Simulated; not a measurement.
# What HF and r²SCAN cost for CH4Be

CH4Be has 6 atoms, and is taken here as neutral and with spin multiplicity 1. A run at the r²SCAN-D4/def2-SVP level (43 basis functions) needed 0.95 s, on 1 thread of an Arm Neoverse V1. Every run below took under ten seconds.

Neighbour distances: Be–C 1.63 Å, C–H 1.08 Å, Be–H 1.28 Å. No bond of normal length joins CH2Be, H and H, which come within 0.78 Å. Single points, computed with an electronic-structure code. Each one ran with 1 thread of an Arm Neoverse V1.

| Method | Basis | Energy (hartree) | Wall time | Notes |
| --- | --- | --- | --- | --- |
| r²SCAN-D4 | def2-SVP (43 functions) | −54.93405 | 0.95 s | no search from other starts |
| HF | STO-3G (14 functions) | −53.91805 | 0.10 s |  |

No cost ratio is given, since the runs differ in settings.

The r²SCAN-D4/def2-SVP run was launched with `dft run input.yaml --threads 1 --pin off --max-ram 2610MiB --events-out events.jsonl --progress --plain --runs-dir runs`.

Each time is the wall time of a single run on a shared host, where other jobs can slow it. The times of the program are those of a development build of December 2026. Unless noted, its times include a search for a lower state from other starts. Results belong to these settings; their convergence is not shown here.
